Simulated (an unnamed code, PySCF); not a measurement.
# How long does B97-2 take for C4H10S2?

C4H10S2 (SMILES CCCSSC) has 16 atoms, and is taken here as neutral and with spin multiplicity 1. An NMR calculation at the B97-2/pcSseg-1 level (166 basis functions) finished in 19 s in PySCF, on 1 thread of an Arm Neoverse V1.

Neighbour distances: S–S 2.06 Å, C–S 1.81 to 1.82 Å, C–C 1.52 Å, C–H 1.10 Å. NMR calculations, computed with PySCF 2.14.0 (with in-house routines). Settings: pcSseg-1 (166 functions); density fitting.
- PBE: 25 s on 1 thread of an Intel Xeon Platinum 8488C (Sapphire Rapids); mean C shielding 152.2 ppm, mean H shielding 29.50 ppm, HOMO–LUMO gap 4.29 eV
- B97-2: 19 s on 1 thread of an Arm Neoverse V1; mean C shielding 156.8 ppm, mean H shielding 29.70 ppm, HOMO–LUMO gap 6.20 eV
- LC-ωPBE: 42 s on 1 thread of an Arm Neoverse V1; mean C shielding 164.3 ppm, mean H shielding 29.75 ppm, HOMO–LUMO gap 11.55 eV
- ωB97X-D: 34 s on 1 thread of an Arm Neoverse V1; mean C shielding 158.3 ppm, mean H shielding 29.75 ppm, HOMO–LUMO gap 10.12 eV

No ratio to PBE is drawn for B97-2, LC-ωPBE or ωB97X-D, since the runs differ in hardware.

Neighbour distances at the start: S–S 2.11 Å, C–S 1.82 to 1.86 Å, C–C 1.52 to 1.54 Å, C–H 1.02 to 1.14 Å. Geometry optimisation, computed with the unnamed code. Settings: 6-31G (82 functions), r²SCAN on 2 threads of an Arm Neoverse V1. Result: energy −954.54843 hartree, dipole 2.70 D.

The r²SCAN/6-31G run was launched with `dft run input.yaml --threads 2 --pin off --max-ram 3072MiB --backend cpu --events-out ev --progress --plain --runs-dir out`.

Times are wall-clock times, each measured once on a host shared with other jobs, which makes it rough. Results belong to these settings; their convergence is not shown here.
